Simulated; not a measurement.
# CHFGaGe: results and run times by method

CHFGaGe has 5 atoms, and is taken here with a charge of −1 and with spin multiplicity 3, which need not be its ground state. A run at the PBE0/def2-TZVPD level (194 basis functions) needed 33 s, on 2 threads of an Arm Neoverse V1.

Neighbour distances: Ga–F 1.90 Å, Ge–C 1.75 Å, Ga–C 2.16 Å, C–H 1.09 Å. Single point, computed with an electronic-structure code. Settings: def2-TZVPD (194 functions); unrestricted. PBE0 took 33 s on 2 threads of an Arm Neoverse V1. Result: energy −4139.79155 hartree.

Another geometry was used too. Neighbour distances: Ga–F 1.97 Å, Ge–C 1.75 Å, Ga–C 2.27 Å, C–H 1.09 Å. Single point, computed with an electronic-structure code. Settings: def2-SVPD (127 functions); unrestricted; no search from other starts. r²SCAN-D4 took 7.2 s on 2 threads of an Arm Neoverse V1. Result: energy −4139.70655 hartree.

The PBE0/def2-TZVPD run was launched with `dft run input.yaml --threads 2 --pin off --max-ram 4350MiB --events-out events.jsonl --progress --plain --runs-dir runs`.

Times are wall-clock times, each measured once on a shared host, where other jobs can slow it. The times of the program are those of a development build of December 2026. Unless noted, its times include a search for a lower state from other starts. Results belong to these settings; their convergence is not shown here.
